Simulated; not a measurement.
# C2H8BClS at 11 levels of theory: results, times and hardware

C2H8BClS (SMILES C[B-](C)([SH2+])Cl) has 13 atoms, and is taken here as neutral and with spin multiplicity 1. A run at the CCSD(T)/def2-TZVPP level (289 basis functions) needed 6.4 min, on 4 threads of an Intel Xeon at 2.5 GHz.

Neighbour distances include: B–Cl 1.85 Å, B–S 2.20 Å, B–C 1.58 Å, S–H 1.34 to 1.35 Å. Single points, run with an electronic-structure code. Each one ran with 4 threads of an Intel Xeon at 2.5 GHz.

| Method | Basis | Energy (hartree) | Correlation energy (hartree) | HOMO–LUMO gap (eV) | Dipole (D) | Wall time | Notes |
| --- | --- | --- | --- | --- | --- | --- | --- |
| LDA | def2-TZVPP (289 functions) | −960.46080 | – | 4.97 | – | 9.0 s |  |
| BLYP-D4 | def2-TZVPP (289 functions) | −964.33053 | – | 4.92 | – | 11 s |  |
| B97M-V | def2-TZVPP (289 functions) | −964.18287 | – | 5.58 | – | 32 s |  |
| r²SCAN-D4 | def2-TZVPP (289 functions) | −964.26462 | – | 5.56 | 3.92 | 20 s | also forces |
| HSE06-D4 | def2-TZVPP (289 functions) | −963.94626 | – | 6.54 | – | 18 s |  |
| LC-ωPBE | def2-TZVPP (289 functions) | −964.08339 | – | 12.45 | – | 12 s |  |
| PBE0-D4 | def2-TZVPP (289 functions) | −963.96950 | – | 7.33 | – | 16 s |  |
| PBE-QIDH | def2-TZVPP (289 functions) | −963.77981 | – | – | – | 22 s | 13 frozen orbitals |
| MP2 | def2-QZVPP (551 functions) | −963.16755 | −0.92289 | – | – | 2.1 min | 13 frozen orbitals |
| RPA@PBE | def2-TZVPP (289 functions) | −963.62577 | −1.46516 | – | – | 14 s | 13 frozen orbitals |
| CCSD(T) | def2-TZVPP (289 functions) | −963.17942 | −0.96360 | – | – | 6.4 min | 13 frozen orbitals |

With matching settings and hardware, PBE-QIDH/def2-TZVPP took about 0.70 times as long as B97M-V/def2-TZVPP, RPA@PBE/def2-TZVPP about 0.43 times and CCSD(T)/def2-TZVPP about 12 times. A ratio under one can come from fewer iterations or a quieter host. No ratio to B97M-V/def2-TZVPP is drawn for HSE06-D4/def2-TZVPP or MP2/def2-QZVPP, because of different settings or possibly different loads on the hosts.

The CCSD(T)/def2-TZVPP run was launched with `dft run in.yaml --threads 4 --pin off --events-out ev --progress --plain --max-ram 10444MiB`.

Times are wall-clock times, each measured once on a host shared with other jobs, which makes it rough. The program was a development build of December 2026, and later builds may differ in speed. Unless noted, its times include a search for a lower state from other starts. The results hold for the settings shown, and need not be converged.
